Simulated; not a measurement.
# MgF: results and run times by method

MgF has 2 atoms, and is taken here with a charge of −1 and with spin multiplicity 5, which need not be its ground state. A run at the CCSDT(Q)/aug-cc-pVDZ level (50 basis functions) took 62 s, on 1 thread of an Arm Neoverse V2. Every run below took under five minutes.

Neighbour distances: Mg–F 1.80 Å. Single points, run with an electronic-structure code. Each one ran with 1 thread of an Arm Neoverse V2.

| Method | Basis | Energy (hartree) | Correlation energy (hartree) | Wall time | Notes |
| --- | --- | --- | --- | --- | --- |
| PBE | aug-cc-pVDZ (50 functions) | −299.46834 | – | 12 s | unrestricted |
| revPBE | aug-cc-pVDZ (50 functions) | −299.61225 | – | 10 s | unrestricted |
| B97M-V | aug-cc-pVDZ (50 functions) | −299.61162 | – | 45 s | unrestricted |
| r²SCAN | aug-cc-pVDZ (50 functions) | −299.62821 | – | 30 s | unrestricted; also forces |
| HF | aug-cc-pVDZ (50 functions) | −298.88835 | – | 2.1 s | unrestricted |
| B3LYP | aug-cc-pVDZ (50 functions) | −299.70640 | – | 14 s | unrestricted |
| PBE0 | aug-cc-pVDZ (50 functions) | −299.49636 | – | 14 s | unrestricted; also forces |
| ωB97M-V | aug-cc-pVDZ (50 functions) | −299.63766 | – | 33 s | unrestricted; also forces |
| B2PLYP | aug-cc-pVDZ (50 functions) | −299.50507 | – | 12 s | 6 frozen orbitals; unrestricted |
| RPA@PBE | aug-cc-pVDZ (50 functions) | −299.18732 | −0.31153 | 13 s | 6 frozen orbitals; unrestricted |
| CCSD(T) | aug-cc-pVDZ (50 functions) | −299.07266 | −0.18431 | 19 s | 6 frozen orbitals; unrestricted; also forces |
| CCSDT(Q) | aug-cc-pVDZ (50 functions) | −299.07320 | −0.18484 | 62 s | 6 frozen orbitals; unrestricted |
| full CI | STO-3G (14 functions) | −294.21150 | – | 0.24 s | 6 frozen orbitals; restricted open-shell; also forces |

No ratio to PBE/aug-cc-pVDZ is drawn for the higher levels, because of different settings or searches for a lower state. The highest filled level lies above zero in at least one run, where the extra charge is then held only by the finite basis. CCSDT(Q)/aug-cc-pVDZ lies 0.54 millihartree below CCSD(T)/aug-cc-pVDZ.

The CCSDT(Q)/aug-cc-pVDZ run was launched with `dft run in.yaml --threads 1 --pin off --events-out ev --progress --plain --max-ram 2393MiB`.

Times are wall-clock times, each measured once on a host shared with other jobs, which makes it rough. The program was a development build of December 2026, and later builds may differ in speed. Unless noted, its times include a search for a lower state from other starts. The results hold for the settings shown, and need not be converged.
